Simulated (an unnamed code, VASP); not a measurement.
Timings for HoSi3: PBE and PBE0

The system is a crystal of composition HoSi3. A run at the PBE0 level (4 atoms, 3×3×3 k mesh) took 52 min in VASP, with 1 MPI rank on an Intel Xeon.

Cell: 4 atoms, space group Pm-3m, edges of 4.111 Å, angles of 90°, 17.37 Å³ per atom. Single point with populations and fields on a grid, run with VASP 6.6.1. Settings: plane waves to 520 eV with PAW (Ho, Si); a 3×3×3 k mesh; spin-polarised. PBE0 took 52 min with 1 MPI rank on an Intel Xeon. Result: no gap, pressure −1.8 GPa, net moment 3.07 μB.

The time of PBE0 includes a first step with PBE, which took 59 s.

The starting cell is the same as above. Relaxation of cell and atoms, computed with the unnamed code. Settings: plane waves to 690 eV with PAW (another set); a 12×12×12 k mesh; no spin polarisation; PBE. Result: relaxed volume 17.46 Å³/atom, no gap.

Each step of the PBE0 run was launched with:
    mpirun -np 1 vasp_std > vasp.out

Times are wall-clock times, each measured once on a shared host, where other jobs can slow it. The 3×3×3 mesh is coarse, and a denser one would cost more. Some runs may not have reached the lowest state. Results belong to these settings; their convergence is not shown here.
